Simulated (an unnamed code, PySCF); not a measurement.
Timings for C3H9NO2Si2: r²SCAN, CCSD(T) and more

C3H9NO2Si2 (SMILES NC(=O)[SiH]1CC[SiH2]O1) has 17 atoms, and is taken here as neutral and with spin multiplicity 1. A run at the CCSD(T)/def2-SVP level (165 basis functions) took 60 s in the unnamed code, on 4 threads of an Arm Neoverse V1.

Neighbour distances include: Si–O 1.70 to 1.71 Å, Si–C 1.90 to 1.92 Å, C–O 1.23 Å, C–N 1.36 Å. Single points, run with the unnamed code. Each one ran with 4 threads of an Arm Neoverse V1.

Method   Basis                       Energy (hartree)  Correlation energy (hartree)  Wall time  Notes
MP2      def2-TZVPP (396 functions)  −902.56473        −1.40978                      14 s       16 frozen orbitals
CCSD(T)  def2-SVP (165 functions)    −901.79289        −1.23242                      60 s       16 frozen orbitals

No cost ratio is given, since the runs differ in settings.

Another geometry was used too. Neighbour distances include: Si–O 1.69 Å, Si–C 1.89 to 1.91 Å, C–O 1.22 Å, C–N 1.35 Å. NMR calculation, run with PySCF 2.14.0 (with in-house routines). Settings: pcSseg-1 (195 functions); density fitting; WP04. Result: mean C shielding 104.7 ppm, mean H shielding 28.50 ppm, HOMO–LUMO gap 5.88 eV.

Another geometry was used too. Neighbour distances include: Si–O 1.64 to 1.65 Å, Si–C 1.91 Å, C–O 1.22 Å, C–N 1.35 Å. Single point, computed with the unnamed code. Settings: def2-SVP (165 functions); no search from other starts. r²SCAN-D4 took 2.3 s on 4 threads of an Arm Neoverse V1. Result: energy −903.37217 hartree.

The CCSD(T)/def2-SVP run was launched with:
    dft run input.yaml --threads 4 --pin off --max-ram 7830MiB --events-out events.jsonl --progress --plain --runs-dir runs

Times are wall-clock times, each measured once on a host shared with other jobs, which makes it rough. The unnamed code was a development build of December 2026, and later builds may differ in speed. Unless noted, its times include a search for a lower state from other starts. Results belong to these settings; their convergence is not shown here.
